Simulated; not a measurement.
Al2Si4P2H16 at 8 levels of theory: results, times and hardware

Al2Si4P2H16 has 24 atoms, and is taken here as neutral and with spin multiplicity 1. A run at the RPA@PBE/def2-SVP level (224 basis functions) took 2.8 s, on 4 threads of an AMD EPYC 9R45 (Zen 5), building on an earlier run. Every run below took under ten seconds.

Neighbour distances: Si–P 2.24 Å, Al–P 2.44 to 2.45 Å, Si–H 1.49 Å, Al–H 1.59 Å. Single points, run with an electronic-structure code. Settings: no search from other starts. Hardware for each run: 4 threads of an AMD EPYC 9R45 (Zen 5).

Method     Basis                      Energy (hartree)  Correlation energy (hartree)  HOMO–LUMO gap (eV)  Dipole (D)  Wall time  Notes
PBE-D4     def2-SVP (224 functions)   −2333.29454       –                             4.60                –           1.4 s      started from an earlier run
r²SCAN-D4  def2-TZVP (392 functions)  −2335.09876       –                             4.84                0.03        6.5 s      started from an earlier run; also forces
HF         6-31G (136 functions)      −2330.01028       –                             11.78               –           0.75 s
B3LYP-D4   6-31G (136 functions)      −2335.10317       –                             6.29                –           1.4 s
HSE06-D4   def2-TZVP (392 functions)  −2334.29421       –                             5.47                –           6.5 s      started from an earlier run
PBE0-D4    def2-SVP (224 functions)   −2333.54665       –                             6.44                –           2.3 s      started from an earlier run
MP2        def2-SVP (224 functions)   −2330.51025       −0.79559                      –                   –           2.0 s      40 frozen orbitals; started from an earlier run
RPA@PBE    def2-SVP (224 functions)   −2331.19580       −1.57463                      –                   –           2.8 s      40 frozen orbitals; started from an earlier run

No ratio to PBE-D4/def2-SVP is drawn for the higher levels, because of different settings or a start from an earlier run.

The RPA@PBE/def2-SVP run was launched with:
    dft run in.yaml --threads 4 --pin off --events-out ev --progress --plain --max-ram 6963MiB

Times are wall-clock times, each measured once on a host shared with other jobs, which makes it rough. The program was a development build of December 2026, and later builds may differ in speed. The results hold for the settings shown, and need not be converged.
